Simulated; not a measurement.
# C7H4FN: results and run times by method

C7H4FN (SMILES N#Cc1ccc(F)cc1) has 13 atoms, and is taken here as neutral and with spin multiplicity 3, which need not be its ground state. A run at the PBE0/def2-SVPD level (215 basis functions) took 79 s, on 2 threads of an Intel Xeon at 2.5 GHz (Skylake/Cascade Lake). Every run below took under five minutes.

Neighbour distances: C–F 1.34 Å, C–N 1.17 Å, C–C 1.40 to 1.43 Å, C–H 1.10 Å. Single point, computed with an electronic-structure code. Settings: def2-SVPD (215 functions); unrestricted. PBE0 took 79 s on 2 threads of an Intel Xeon at 2.5 GHz (Skylake/Cascade Lake). Result: energy −422.82204 hartree.

Another geometry was used too. Neighbour distances: C–F 1.34 Å, C–N 1.15 Å, C–C 1.38 to 1.41 Å, C–H 1.08 Å. Single point, computed with an electronic-structure code. Settings: def2-SVP (146 functions); unrestricted; no search from other starts. r²SCAN-D4 took 22 s on 2 threads of an Intel Xeon at 2.5 GHz (Skylake/Cascade Lake). Result: energy −423.04554 hartree.

The PBE0/def2-SVPD run was launched with `dft run input.yaml --threads 2 --pin off --max-ram 5220MiB --events-out events.jsonl --progress --plain --runs-dir runs`.

Times are wall-clock times, each measured once on a shared host, where other jobs can slow it. The times of the program are those of a development build of December 2026. Unless noted, its times include a search for a lower state from other starts. The results hold for the settings shown, and need not be converged.
